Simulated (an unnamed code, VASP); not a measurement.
# Ga4Sb3As: results and run times by method

The system is a crystal of composition Ga4Sb3As. A run at the HSE06 level (8 atoms, 4×4×4 k mesh) needed 2.9 min in the unnamed code, on 4 threads of an Arm Neoverse V2.

Cell: 8 atoms, space group P-43m, edges of 6.019 Å, angles of 90°, 27.26 Å³ per atom. Single points with forces, stress and bands on a path, run with the unnamed code. Settings: a 4×4×4 k mesh; no spin polarisation. Each one ran with 4 threads of an Arm Neoverse V2.

| Method | Basis | Gap (eV) | Pressure (GPa) | Largest force (eV/Å) | Wall time | Notes |
| --- | --- | --- | --- | --- | --- | --- |
| PBE | PAW, 420 eV | none | 2.2 | 0.032 | 13 s | also fields on a grid |
| r²SCAN | PAW, 500 eV | 0.13 | 0.0 | 0.007 | 8.1 s |  |
| HSE06 | PAW, 420 eV | 0.45 | 0.2 | 0.003 | 2.9 min | also fields on a grid |

No ratio to PBE is drawn for r²SCAN or HSE06, since the runs differ in settings. HSE06 gives a gap of 0.45 eV where PBE gives none.

Starting cell: 8 atoms, space group P-43m, edges of 6.104 Å, angles of 90°, 28.43 Å³ per atom. Relaxation of cell and atoms, run with VASP 6.6.1. Settings: plane waves to 600 eV with PAW (As, Ga_d, Sb); a 4×4×4 k mesh; no spin polarisation; r²SCAN. Result: relaxed volume 27.28 Å³/atom, gap 0.11 eV.

The HSE06 run was launched with `dft run input.yaml --threads 4 --pin off --max-ram 6451MiB --backend cpu --events-out ev --progress --plain --runs-dir out`.

Times are wall-clock times, each measured once on a shared host, where other jobs can slow it. The unnamed code was a development build of December 2026, and later builds may differ in speed. Gaps are read on the k mesh, which can miss the band edges. Results belong to these settings; their convergence is not shown here.
